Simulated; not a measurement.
# What HF and r²SCAN cost for GaSi2H3Cl

GaSi2H3Cl has 7 atoms, and is taken here as neutral and with spin multiplicity 2. A run at the r²SCAN-D4/def2-SVP level (101 basis functions) took 5.1 s, on 2 threads of an Intel Xeon Platinum 8259CL (Cascade Lake).

Neighbour distances include: Ga–Cl 2.49 Å, Ga–Si 2.72 Å, Si–Cl 2.34 Å, Si–Si 2.30 Å. No bond of normal length joins GaSi2H2Cl and H, which come within 1.86 Å. Single points, run with an electronic-structure code. Settings: unrestricted. Hardware for each run: 2 threads of an Intel Xeon Platinum 8259CL (Cascade Lake).

| Method | Basis | Energy (hartree) | Wall time | Notes |
| --- | --- | --- | --- | --- |
| r²SCAN-D4 | def2-SVP (101 functions) | −2965.15386 | 5.1 s | no search from other starts |
| HF | STO-3G (48 functions) | −2928.44791 | 9.6 s |  |

No ratio is drawn from the two times, since the runs differ in settings. ⟨S²⟩ of the unrestricted determinant reaches 1.00, against 0.75 for a pure spin state.

The r²SCAN-D4/def2-SVP run was launched with `dft run input.yaml --threads 2 --pin off --max-ram 4350MiB --events-out events.jsonl --progress --plain --runs-dir runs`.

Times are wall-clock times, each measured once on a host shared with other jobs, which makes it rough. The times of the program are those of a development build of December 2026. Unless noted, its times include a search for a lower state from other starts. The results hold for the settings shown, and need not be converged.
